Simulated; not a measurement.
# How long does CCSD(T) take for C9H8?

C9H8 has 17 atoms, and is taken here with a charge of +1 and with spin multiplicity 2. A run at the CCSD(T)/def2-TZVPP level (391 basis functions) took 4.3 min, on one NVIDIA H100 GPU and 2 threads of an AMD EPYC 7R13 (Zen 3). Every run below took under five minutes.

Neighbour distances: C–C 1.20 to 1.45 Å, C–H 1.08 to 1.09 Å. Single points, run with an electronic-structure code. Settings: unrestricted. Each run used one NVIDIA H100 GPU and 2 threads of an AMD EPYC 7R13 (Zen 3).

| Method | Basis | Energy (hartree) | Correlation energy (hartree) | Wall time | Notes |
| --- | --- | --- | --- | --- | --- |
| PBE-D4 | def2-TZVPP (391 functions) | −347.10162 | – | 18 s |  |
| r²SCAN-D4 | def2-TZVPP (391 functions) | −347.34217 | – | 21 s |  |
| B3LYP-D4 | def2-TZVPP (391 functions) | −347.57887 | – | 11 s |  |
| PBE0-D4 | def2-TZVPP (391 functions) | −347.12948 | – | 15 s |  |
| ωB97M-V | def2-TZVPP (391 functions) | −347.39087 | – | 22 s |  |
| B2PLYP | def2-TZVPP (391 functions) | −347.22918 | – | 15 s | 9 frozen orbitals |
| MP2 | def2-QZVPP (753 functions) | −346.71275 | −1.41434 | 30 s | 9 frozen orbitals |
| CCSD(T) | def2-TZVPP (391 functions) | −346.75131 | −1.46709 | 4.3 min | 9 frozen orbitals |

No ratio to PBE-D4/def2-TZVPP is drawn for the higher levels, because of different settings or searches for a lower state. ⟨S²⟩ of the unrestricted determinant reaches 1.10, against 0.75 for a pure spin state.

The CCSD(T)/def2-TZVPP run was launched with `dft run in.yaml --threads 2 --pin off --events-out ev --progress --plain --max-ram 32768MiB --backend cuda --devices 0, --max-vram 18GiB`.

Times are wall-clock times, each measured once on a shared host, where other jobs can slow it. Other jobs may have used the GPU too. The times of the program are those of a development build of December 2026. Unless noted, its times include a search for a lower state from other starts. Results belong to these settings; their convergence is not shown here.
